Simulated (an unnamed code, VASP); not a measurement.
# Timings for BBi: PBE, HSE06 and more

The system is a crystal of composition BBi. A run at the HSE06 level (8 atoms, 6×6×2 k mesh) needed 65 s in the unnamed code, on one NVIDIA H100 GPU and 2 threads of an AMD EPYC 7R13 (Zen 3).

Cell: 8 atoms, space group P6_3mc, edges of 3.873, 3.873 and 12.712 Å, angles of 90°, 90° and 120°, 20.65 Å³ per atom. Single points with forces and stress, run with the unnamed code. Settings: no spin polarisation.

| Method | Basis | k mesh | Gap (eV) | Pressure (GPa) | Largest force (eV/Å) | Wall time | Hardware | Notes |
| --- | --- | --- | --- | --- | --- | --- | --- | --- |
| PBE | PAW, 420 eV | 12×12×2 | 0.26 | 1.3 | 0.007 | 23 s | 2 threads, AMD EPYC 7R13 (Zen 3) | also bands on a path |
| r²SCAN | PAW, 500 eV | 6×6×2 | 0.36 | −0.1 | 0.015 | 9.9 s | 2 threads, Arm Neoverse V1 |  |
| HSE06 | PAW, 420 eV | 6×6×2 | 0.76 | −1.8 | 0.027 | 65 s | 1 × NVIDIA H100 + 2 threads, AMD EPYC 7R13 (Zen 3) | also bands on a path |
| PBE0 | PAW, 420 eV | 6×6×2 | 1.38 | −2.0 | 0.027 | 55 s | 1 × NVIDIA H100 + 2 threads, AMD EPYC 7R13 (Zen 3) | also bands on a path |

No ratio to PBE is drawn for r²SCAN, HSE06 or PBE0, since the runs differ in hardware and settings.

Starting cell: 4 atoms, space group P6_3mc, edges of 3.889, 3.889 and 6.406 Å, angles of 90°, 90° and 120°, 20.98 Å³ per atom. Relaxations of cell and atoms, run with VASP 6.6.1. Settings: a 12×12×4 k mesh; no spin polarisation.

| Method | Basis | Relaxed volume (Å³/atom) | Gap (eV) |
| --- | --- | --- | --- |
| LDA | PAW (B, Bi_d), 500 eV | 19.74 | 0.25 |
| r²SCAN | PAW (B, Bi_d), 550 eV | 20.62 | 0.20 |

Starting cell: 4 atoms, space group P6_3mc, edges of 3.866, 3.866 and 6.375 Å, angles of 90°, 90° and 120°, 20.63 Å³ per atom. Relaxation of cell and atoms, run with the unnamed code. Settings: plane waves to 420 eV with PAW; a 6×6×4 k mesh; no spin polarisation. HSE06 took 3.2 min on 2 threads of an Arm Neoverse V2. Result: relaxed volume 20.19 Å³/atom, gap 0.64 eV.

The HSE06 (relaxation) run was launched with `dft run input.yaml --threads 2 --pin off --max-ram 2211MiB --backend cpu --events-out ev --progress --plain --runs-dir out`.

Each time is the wall time of a single run on a shared host, where other jobs can slow it. Other jobs may have used the GPU too. The times of the unnamed code are those of a development build of December 2026. Gaps are read on the k mesh, which can miss the band edges. The results hold for the settings shown, and need not be converged.
